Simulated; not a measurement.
# C4H5FO at 8 levels of theory: results, times and hardware

C4H5FO (SMILES C=C(O)C(=C)F) has 11 atoms, and is taken here as neutral and with spin multiplicity 1. A run at the CCSD(T)/def2-TZVPP level (256 basis functions) finished in 3.0 min, on 4 threads of an Arm Neoverse V2. Every run below took under five minutes.

Neighbour distances include: C–F 1.34 Å, C–O 1.36 Å, C–C 1.32 to 1.46 Å, O–H 0.96 Å. Single points, run with an electronic-structure code. Hardware for each run: 4 threads of an Arm Neoverse V2.

| Method | Basis | Energy (hartree) | Correlation energy (hartree) | HOMO–LUMO gap (eV) | Dipole (D) | Wall time | Notes |
| --- | --- | --- | --- | --- | --- | --- | --- |
| PBE-D4 | def2-TZVPP (256 functions) | −330.22471 | – | 3.92 | 1.78 | 2.0 s | also forces |
| r²SCAN-D4 | def2-TZVPP (256 functions) | −330.42455 | – | 4.26 | 1.81 | 3.7 s | also forces |
| PBE0-D4 | def2-TZVPP (256 functions) | −330.23430 | – | 5.92 | – | 2.3 s |  |
| ωB97M-V | def2-TZVPP (256 functions) | −330.47873 | – | 10.12 | 1.79 | 8.5 s | also forces |
| ωB97X-V | def2-TZVPP (256 functions) | −330.48483 | – | 10.30 | – | 6.0 s |  |
| B2PLYP | def2-TZVPP (256 functions) | −330.35091 | – | – | – | 5.0 s | 6 frozen orbitals |
| MP2 | def2-QZVPP (492 functions) | −329.99336 | −1.20495 | – | – | 22 s | 6 frozen orbitals |
| CCSD(T) | def2-TZVPP (256 functions) | −329.97067 | −1.19676 | – | – | 3.0 min | 6 frozen orbitals |

On like hardware and at like settings, r²SCAN-D4/def2-TZVPP took about 1.8 times as long as PBE-D4/def2-TZVPP, and ωB97M-V/def2-TZVPP about 4.2 times. No ratio to PBE-D4/def2-TZVPP is drawn for the other higher levels, since the runs differ in settings.

The CCSD(T)/def2-TZVPP run was launched with `dft run in.yaml --threads 4 --pin off --events-out ev --progress --plain --max-ram 10444MiB`.

Each time is the wall time of a single run on a shared host, where other jobs can slow it. The program was a development build of December 2026, and later builds may differ in speed. Unless noted, its times include a search for a lower state from other starts. Results belong to these settings; their convergence is not shown here.
